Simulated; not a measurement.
# Timings for Ga15CN16: PBE, HSE06 and more

The system is a supercell of composition Ga15CN16 with a charge of −1 per cell. A run at the HSE06 level (32 atoms, 1×1×1 shifted k mesh) needed 17 s, on 8 threads of an Intel Xeon 6975P-C (Granite Rapids), building on an earlier run.

Cell: 32 atoms, edges of 6.437, 6.437 and 10.487 Å, angles of 90°, 90° and 120°, 11.76 Å³ per atom. Single points with forces, computed with an electronic-structure code. Settings: a 1×1×1 shifted k mesh; no spin polarisation. Hardware for each run: 8 threads of an Intel Xeon 6975P-C (Granite Rapids).
- PBE (plane waves to 550 eV with PAW (an earlier set)): 2.4 s; gap 2.43 eV, largest force 0.030 eV/Å
- r²SCAN (plane waves to 500 eV with PAW (an earlier set)): 3.0 s; gap 2.81 eV, largest force 0.747 eV/Å
- HSE06 (plane waves to 420 eV with PAW (an earlier set); started from an earlier run; also populations and analysis of states): 17 s; gap 3.89 eV, largest force 1.223 eV/Å

No ratio to PBE is drawn for r²SCAN or HSE06, since the runs differ in settings. At one k point in this cell, the results of HSE06 may be off.

The HSE06 run was launched with `dft run input.yaml --threads 8 --pin off --max-ram 18841MiB --backend cpu --events-out ev --progress --plain --runs-dir out`.

Each time is the wall time of a single run on a host shared with other jobs, which makes it rough. The times of the program are those of a development build of December 2026. Gaps lie between the cell's highest filled and lowest empty level on the k mesh. The 1×1×1 mesh is coarse, and a denser one would cost more. Results belong to these settings; their convergence is not shown here.
